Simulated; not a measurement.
How long does r²SCAN take for C5H4FNSe?

C5H4FNSe (SMILES C=Cc1c[se]c(F)n1) has 12 atoms, and is taken here as neutral and with spin multiplicity 1. A run at the r²SCAN-D4/def2-SVP level (150 basis functions) finished in 2.6 s, on 4 threads of an Arm Neoverse V1.

Neighbour distances include: C–Se 1.86 to 1.90 Å, C–F 1.32 Å, C–N 1.27 to 1.37 Å, C–C 1.33 to 1.45 Å. Single points, run with an electronic-structure code. Hardware for each run: 4 threads of an Arm Neoverse V1.

Method     Basis                     Energy (hartree)  Wall time  Notes
r²SCAN-D4  def2-SVP (150 functions)  −2748.30444       2.6 s      no search from other starts
HF         STO-3G (57 functions)     −2714.61898       0.30 s

No cost ratio is given, since the runs differ in settings.

The r²SCAN-D4/def2-SVP run was launched with:
    dft run input.yaml --threads 4 --pin off --max-ram 7830MiB --events-out events.jsonl --progress --plain --runs-dir runs

Times are wall-clock times, each measured once on a shared host, where other jobs can slow it. The program was a development build of December 2026, and later builds may differ in speed. Unless noted, its times include a search for a lower state from other starts. Results belong to these settings; their convergence is not shown here.
